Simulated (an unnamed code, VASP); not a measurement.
# Timings for In15P16: PBE, PBE0 and more

The system is a supercell of composition In15P16 with a charge of −2 per cell. A run at the PBE0 level (31 atoms, 1×1×1 k mesh) took 28 min in VASP, on one NVIDIA H100 GPU and 4 MPI ranks on an AMD EPYC 7R13 (Zen 3).

Cell: 31 atoms, edges of 10.233 Å, angles of 109.5°, 26.61 Å³ per atom. Single points with forces, stress and populations, computed with VASP 6.6.1. Settings: plane waves to 400 eV with PAW (In_d, P); a 1×1×1 k mesh; spin-polarised; total moment held.

| Method | Largest force (eV/Å) | Net moment (μB) | Wall time | Hardware | Notes |
| --- | --- | --- | --- | --- | --- |
| PBE | 0.015 | 1.00 | 5.4 min | 1 MPI rank, AMD EPYC (Zen 5) |  |
| PBE0 | 0.261 | 1.00 | 28 min | 1 × NVIDIA H100 + 4 MPI ranks, AMD EPYC 7R13 (Zen 3) | PRECFOCK = Fast |

No ratio is drawn from the two times, since the runs differ in hardware and settings. The time of PBE0 includes a first step with PBE, which took 3.2 min. A busy host probably lengthened the run of PBE0.

Cell: 31 atoms, edges of 10.233 Å, angles of 109.5°, 26.61 Å³ per atom. Its atoms' positions may differ from those above. Single points with forces, computed with the unnamed code. Settings: spin-polarised; total moment held. Each one ran with one NVIDIA H100 GPU and 2 threads of an AMD EPYC 7R13 (Zen 3).

| Method | Basis | k mesh | Gap (eV) | Largest force (eV/Å) | Net moment (μB) |
| --- | --- | --- | --- | --- | --- |
| PBE | PAW (an earlier set), 420 eV | 2×2×2 shifted | 0.31 | 0.102 | 1.00 |
| r²SCAN | PAW (an earlier set), 500 eV | 1×1×1 shifted | 0.78 | 0.182 | 1.00 |

Each step of the PBE0 run was launched with `mpirun -np 4 vasp_gam > vasp.out`.

Times are wall-clock times, each measured once on a shared host, where other jobs can slow it. Other jobs may have used the GPU too. The unnamed code was a development build of December 2026. Gaps lie between the cell's highest filled and lowest empty level on the k mesh. The 1×1×1 mesh is coarse, and a denser one would cost more. Results belong to these settings; their convergence is not shown here.
